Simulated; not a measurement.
# The cost of calculations on CH6FGeNO

CH6FGeNO (SMILES NC[O][GeH2][F]) has 11 atoms, and is taken here as neutral and with spin multiplicity 1. A run at the r²SCAN-D4/def2-SVP level (118 basis functions) needed 6.0 s, on 2 threads of an AMD EPYC (Zen 3). Every run below took under ten seconds.

Neighbour distances include: Ge–F 1.75 Å, Ge–O 1.72 Å, C–O 1.44 Å, C–N 1.42 Å. Single points, computed with an electronic-structure code. Hardware for each run: 2 threads of an AMD EPYC (Zen 3).
- r²SCAN-D4 (def2-SVP, 118 functions; no search from other starts): 6.0 s; energy −2347.96759 hartree
- HF (STO-3G, 44 functions): 1.6 s; energy −2318.28486 hartree

No cost ratio is given, since the runs differ in settings.

The r²SCAN-D4/def2-SVP run was launched with `dft run input.yaml --threads 2 --pin off --max-ram 4350MiB --events-out events.jsonl --progress --plain --runs-dir runs`.

Times are wall-clock times, each measured once on a host shared with other jobs, which makes it rough. The times of the program are those of a development build of December 2026. Unless noted, its times include a search for a lower state from other starts. The results hold for the settings shown, and need not be converged.
